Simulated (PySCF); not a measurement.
# What PBE0 and B3LYP cost for C7H19NSi

C7H19NSi (SMILES C[SiH2]N(C(C)C)C(C)C) has 28 atoms, and is taken here as neutral and with spin multiplicity 1. An NMR calculation at the B3LYP/pcSseg-1 level (255 basis functions) took 2.1 min in PySCF, on 1 thread of an Arm Neoverse N1. Every run below took under five minutes.

Neighbour distances include: Si–N 1.74 Å, Si–C 1.88 Å, C–N 1.46 Å, C–C 1.53 Å. NMR calculations, run with PySCF 2.14.0 (with in-house routines). Settings: pcSseg-1 (255 functions); density fitting. Each run used 1 thread of an Arm Neoverse N1.
- B3LYP: 2.1 min; mean C shielding 150.4 ppm, mean H shielding 29.89 ppm, HOMO–LUMO gap 6.67 eV
- PBE0 (also field gradients): 2.2 min; mean C shielding 156.4 ppm, mean H shielding 29.78 ppm, HOMO–LUMO gap 7.17 eV

No ratio is drawn from the two times, since the runs differ in settings.

Each time is the wall time of a single run on a host shared with other jobs, which makes it rough. Results belong to these settings; their convergence is not shown here.
